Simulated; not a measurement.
# B16P16H36 at 2 levels of theory: results, times and hardware

B16P16H36 has 68 atoms, and is taken here with a charge of +1 and with spin multiplicity 2. A run at the PBE0-D4/def2-SVP level (692 basis functions) finished in 25 s, on one NVIDIA H100 GPU and 4 threads of an AMD EPYC 7R13 (Zen 3). Every run below took under a minute.

Neighbour distances: B–P 1.95 to 2.00 Å, P–H 1.42 to 1.43 Å, B–H 1.21 to 1.22 Å. Single points, run with an electronic-structure code. Settings: def2-SVP (692 functions); unrestricted; no search from other starts; density fitting. Each run used one NVIDIA H100 GPU and 4 threads of an AMD EPYC 7R13 (Zen 3).

| Method | Energy (hartree) | Wall time | Notes |
| --- | --- | --- | --- |
| PBE-D4 | −5876.27741 | 17 s | started from an earlier run |
| PBE0-D4 | −5876.91024 | 25 s |  |

No cost ratio is given, since the runs differ in settings.

The PBE0-D4 run was launched with `dft run in.yaml --threads 4 --pin off --events-out ev --progress --plain --max-ram 46080MiB --backend cuda --devices 0, --max-vram 37GiB`.

Each time is the wall time of a single run on a shared host, where other jobs can slow it. Other jobs may have used the GPU too. The times of the program are those of a development build of December 2026. Results belong to these settings; their convergence is not shown here.
